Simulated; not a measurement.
# Timings for BaF2: PBEsol and r²SCAN

The system is a crystal of composition BaF2. A relaxation of cell and atoms at the r²SCAN+rVV10 level (3 atoms, 8×8×8 k mesh) needed 1.8 min, on 2 threads of an Arm Neoverse V2. Every run below took under ten minutes.

Starting cell: 3 atoms, space group R3m, edges of 4.484 Å, angles of 53.9°, 18.20 Å³ per atom. Relaxation of cell and atoms, computed with an electronic-structure code. Further output: fields on a grid. Settings: plane waves to 500 eV with PAW; an 8×8×8 k mesh; no spin polarisation. r²SCAN+rVV10 took 1.8 min on 2 threads of an Arm Neoverse V2. Result: relaxed volume 17.61 Å³/atom, gap 6.23 eV.

Starting cell: 6 atoms, edges of 4.538, 9.080 and 4.541 Å, angles of 53.3°, 53.4° and 54.2°, 18.76 Å³ per atom. Relaxation of cell and atoms, computed with an electronic-structure code. Further output: fields on a grid. Settings: plane waves to 420 eV with PAW; a 6×4×6 k mesh; no spin polarisation. PBEsol took 6.0 min on 2 threads of an Arm Neoverse V2. Result: relaxed volume 17.60 Å³/atom, gap 5.52 eV.

The r²SCAN+rVV10 run was launched with `dft run input.yaml --threads 2 --pin off --max-ram 2211MiB --backend cpu --events-out ev --progress --plain --runs-dir out`.

Times are wall-clock times, each measured once on a shared host, where other jobs can slow it. The times of the program are those of a development build of December 2026. Gaps are read on the k mesh, which can miss the band edges. Results belong to these settings; their convergence is not shown here.
